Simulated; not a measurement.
# The cost of calculations on C3H9Cl3Ga3N3

C3H9Cl3Ga3N3 has 21 atoms, and is taken here as neutral and with spin multiplicity 1. A run at the CCSD(T)/def2-SVP level (279 basis functions) finished in 21 s, on one NVIDIA H100 GPU and 2 threads of an AMD EPYC 7R13 (Zen 3), building on an earlier run.

Neighbour distances: Ga–Cl 2.16 Å, Ga–N 1.84 Å, C–N 1.47 Å, C–H 1.11 Å. Single points, computed with an electronic-structure code. Settings: no search from other starts. Hardware for each run: one NVIDIA H100 GPU and 2 threads of an AMD EPYC 7R13 (Zen 3).

| Method | Basis | Energy (hartree) | Correlation energy (hartree) | HOMO–LUMO gap (eV) | Dipole (D) | Wall time | Notes |
| --- | --- | --- | --- | --- | --- | --- | --- |
| PBE-D4 | def2-SVP (279 functions) | −7436.29053 | – | 3.53 | – | 7.5 s | started from an earlier run |
| r²SCAN-D3(BJ) | aug-cc-pVDZ (408 functions) | −7439.11772 | – | – | 0.48 | 7.0 s | density fitting; also forces |
| HF | 6-31G (192 functions) | −7429.57105 | – | 11.71 | – | 5.5 s |  |
| B3LYP-D4 | 6-31G (192 functions) | −7438.52189 | – | 4.88 | – | 4.5 s |  |
| PBE0-D4 | def2-SVP (279 functions) | −7436.55326 | – | 5.73 | – | 5.5 s | started from an earlier run |
| MP2 | def2-TZVP (495 functions) | −7433.21276 | −2.34077 | – | – | 7.5 s | 48 frozen orbitals; started from an earlier run |
| RPA@PBE | def2-TZVP (495 functions) | −7434.34664 | −3.67096 | – | – | 11 s | 48 frozen orbitals; started from an earlier run |
| CCSD(T) | def2-SVP (279 functions) | −7431.41490 | −2.06882 | – | – | 21 s | 48 frozen orbitals; started from an earlier run |

No ratio to PBE-D4/def2-SVP is drawn for the higher levels, because of different settings or a start from an earlier run.

The CCSD(T)/def2-SVP run was launched with `dft run in.yaml --threads 2 --pin off --events-out ev --progress --plain --max-ram 32768MiB --backend cuda --devices 0, --max-vram 18GiB`.

Each time is the wall time of a single run on a shared host, where other jobs can slow it. Other jobs may have used the GPU too. The times of the program are those of a development build of December 2026. Results belong to these settings; their convergence is not shown here.
